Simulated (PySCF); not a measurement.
# C6H7NO2: results and run times by method

C6H7NO2 (SMILES COC1COC=C1C#N) has 16 atoms, and is taken here as neutral and with spin multiplicity 1. An NMR calculation at the LC-ωPBE/ANO-RCC-VDZP level (161 basis functions) took 3.0 min in PySCF, on 1 thread of an Arm Neoverse N1. Every run below took under five minutes.

Neighbour distances: C–O 1.34 to 1.43 Å, C–N 1.15 Å, C–C 1.34 to 1.54 Å, C–H 1.08 to 1.10 Å. NMR calculations with field gradients, computed with PySCF 2.14.0 (with in-house routines). Settings: density fitting. Hardware for each run: 1 thread of an Arm Neoverse N1.

| Method | Basis | Mean C shielding (ppm) | Mean H shielding (ppm) | HOMO–LUMO gap (eV) | Wall time | Notes |
| --- | --- | --- | --- | --- | --- | --- |
| OPBE | 3-21G (95 functions) | 121.5 | 28.21 | 4.13 | 25 s | also a triplet excitation |
| LC-ωPBE | ANO-RCC-VDZP (161 functions) | 94.4 | 27.19 | 10.97 | 3.0 min |  |

No ratio is drawn from the two times, since the runs differ in settings.

Each time is the wall time of a single run on a host shared with other jobs, which makes it rough. The results hold for the settings shown, and need not be converged.
